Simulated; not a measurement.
CH4FInSi: results and run times by method

CH4FInSi (SMILES F[SiH2][CH2][In]) has 8 atoms, and is taken here as neutral and with spin multiplicity 3, which need not be its ground state. A run at the PBE0/def2-TZVPD level (212 basis functions) finished in 48 s, on 1 thread of an Intel Xeon Platinum 8259CL (Cascade Lake).

Neighbour distances include: In–C 2.41 Å, Si–F 1.69 Å, Si–C 1.84 Å, Si–H 1.50 Å. Single point, run with an electronic-structure code. Settings: def2-TZVPD (212 functions); unrestricted; core potential. PBE0 took 48 s on 1 thread of an Intel Xeon Platinum 8259CL (Cascade Lake). Result: energy −619.77051 hartree.

Another geometry was used too. Neighbour distances include: In–C 2.44 Å, Si–F 1.71 Å, Si–C 1.86 Å, Si–H 1.46 Å. Single point, computed with an electronic-structure code. Settings: def2-SVP (92 functions); unrestricted; no search from other starts; core potential. r²SCAN-D4 took 6.6 s on 1 thread of an Intel Xeon Platinum 8259CL (Cascade Lake). Result: energy −619.72901 hartree.

The PBE0/def2-TZVPD run was launched with:
    dft run input.yaml --threads 1 --pin off --max-ram 2610MiB --events-out events.jsonl --progress --plain --runs-dir runs

Times are wall-clock times, each measured once on a shared host, where other jobs can slow it. The program was a development build of December 2026, and later builds may differ in speed. Unless noted, its times include a search for a lower state from other starts. Results belong to these settings; their convergence is not shown here.
